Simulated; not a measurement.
# Timings for C18H14O6S5: PBE and PBE0

C18H14O6S5 (SMILES Sc1sc(-c2sc(-c3sc(S)c4c3OCCO4)c3c2OCCO3)c2c1OCCO2) has 43 atoms, and is taken here as neutral and with spin multiplicity 3, which need not be its ground state. A run at the PBE0-D4/def2-TZVP level (1013 basis functions) took 23 s, on one NVIDIA H100 GPU and 2 threads of an AMD EPYC 7R13 (Zen 3). Every run below took under a minute.

Neighbour distances include: C–S 1.75 to 1.76 Å, C–O 1.36 to 1.43 Å, C–C 1.39 to 1.52 Å, S–H 1.37 Å. Single points, run with an electronic-structure code. Settings: def2-TZVP (1013 functions); unrestricted; no search from other starts; density fitting. Each run used one NVIDIA H100 GPU and 2 threads of an AMD EPYC 7R13 (Zen 3).
- PBE-D4 (started from an earlier run): 17 s; energy −3134.92245 hartree
- PBE0-D4: 23 s; energy −3135.09131 hartree

No ratio is drawn from the two times, since the runs differ in settings.

The PBE0-D4 run was launched with `dft run in.yaml --threads 2 --pin off --events-out ev --progress --plain --max-ram 32768MiB --backend cuda --devices 0, --max-vram 18GiB`.

Times are wall-clock times, each measured once on a host shared with other jobs, which makes it rough. Other jobs may have used the GPU too. The program was a development build of December 2026, and later builds may differ in speed. The results hold for the settings shown, and need not be converged.
